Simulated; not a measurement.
# C2H4BS: results and run times by method

C2H4BS (SMILES [CH+]=BSC) has 8 atoms, and is taken here with a charge of +1 and with spin multiplicity 1. A run at the CCSD(T)/def2-TZVPP level (191 basis functions) took 55 s, on 2 threads of an Arm Neoverse V1. Every run below took under a minute.

Neighbour distances: C–S 1.81 Å, B–S 1.69 Å, B–C 1.38 Å, C–H 1.08 to 1.09 Å. Single points, computed with an electronic-structure code. Settings: def2-TZVPP (191 functions). Hardware for each run: 2 threads of an Arm Neoverse V1.

| Method | Energy (hartree) | Correlation energy (hartree) | HOMO–LUMO gap (eV) | Wall time | Notes |
| --- | --- | --- | --- | --- | --- |
| PBE-D4 | −500.97860 | – | – | 3.3 s |  |
| r²SCAN-D4 | −501.19573 | – | – | 7.0 s |  |
| B3LYP-D4 | −501.32441 | – | – | 3.5 s |  |
| PBE0-D4 | −501.01469 | – | 2.43 | 3.7 s |  |
| ωB97M-V | −501.21074 | – | – | 25 s |  |
| CCSD(T) | −500.56863 | −0.63280 | – | 55 s | 8 frozen orbitals |

With matching settings and hardware, r²SCAN-D4 took about 2.1 times as long as PBE-D4, ωB97M-V about 7.5 times and CCSD(T) about 17 times.

The CCSD(T) run was launched with `dft run in.yaml --threads 2 --pin off --events-out ev --progress --plain --max-ram 4352MiB`.

Times are wall-clock times, each measured once on a host shared with other jobs, which makes it rough. The times of the program are those of a development build of December 2026. Unless noted, its times include a search for a lower state from other starts. Results belong to these settings; their convergence is not shown here.
